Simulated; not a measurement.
Li2ZrN2 at 2 levels of theory: results, times and hardware

The system is a crystal of composition Li2ZrN2. A relaxation of cell and atoms at the r²SCAN level (5 atoms, 12×12×12 k mesh) needed 3.6 min, on 1 thread of an Arm Neoverse V2.

Starting cell: 5 atoms, space group R-3m, edges of 7.714 Å, angles of 24.2°, 13.56 Å³ per atom. Relaxation of cell and atoms, run with an electronic-structure code. Settings: plane waves to 500 eV with PAW; a 12×12×12 k mesh; no spin polarisation. r²SCAN took 3.6 min on 1 thread of an Arm Neoverse V2. Result: relaxed volume 14.00 Å³/atom, gap 0.66 eV.

Starting cell: 5 atoms, space group R-3m, edges of 7.061 Å, angles of 26.6°, 12.45 Å³ per atom. Relaxation of cell and atoms, computed with an electronic-structure code. Settings: plane waves to 420 eV with PAW; a 12×12×12 k mesh; no spin polarisation. PBE took 1.7 min on 1 thread of an Intel Xeon Platinum 8375C (Ice Lake). Result: relaxed volume 12.70 Å³/atom, gap 0.76 eV.

The r²SCAN run was launched with:
    dft run input.yaml --threads 1 --pin off --max-ram 2560MiB --backend cpu --events-out ev --progress --plain --runs-dir out

Each time is the wall time of a single run on a shared host, where other jobs can slow it. The times of the program are those of a development build of December 2026. Gaps are read on the k mesh, which can miss the band edges. The results hold for the settings shown, and need not be converged.
